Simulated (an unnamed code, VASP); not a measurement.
# Timings for In2Ga6As6P2: PBEsol and HSE06

The system is an interface cell of composition In2Ga6As6P2. A run at the HSE06 level (16 atoms, 4×3×1 k mesh) took 1.7 h in VASP, with 1 MPI rank on an Intel Xeon.

Cell: 16 atoms, edges of 4.156, 5.878 and 15.919 Å, angles of 90°. Single points with forces and stress, computed with VASP 6.6.1. Settings: plane waves to 400 eV with PAW (As, Ga_d, In_d, P); no spin polarisation.
- PBEsol (6×4×2 mesh): 10 min with 1 MPI rank on an Intel Xeon Platinum 8488C (Sapphire Rapids); gap 0.02 eV, largest force 0.019 eV/Å
- HSE06 (4×3×1 mesh; PRECFOCK = Fast): 1.7 h with 1 MPI rank on an Intel Xeon; gap 0.84 eV, largest force 0.039 eV/Å

No ratio is drawn from the two times, since the runs differ in hardware and settings. The time of HSE06 includes a first step with PBE, which took 2.3 min. A busy host probably lengthened the run of PBEsol.

The cell is the same as above. Single point with forces, populations, fields on a grid and analysis of states, run with the unnamed code. Settings: plane waves to 420 eV with PAW; a 4×3×1 k mesh; no spin polarisation. HSE06 result: gap 0.85 eV, largest force 0.037 eV/Å.

Each step of the HSE06 (VASP) run was launched with `mpirun -np 1 vasp_std > vasp.out`.

Times are wall-clock times, each measured once on a host shared with other jobs, which makes it rough. The unnamed code was a development build of December 2026. Gaps lie between the cell's highest filled and lowest empty level on the k mesh. Results belong to these settings; their convergence is not shown here.
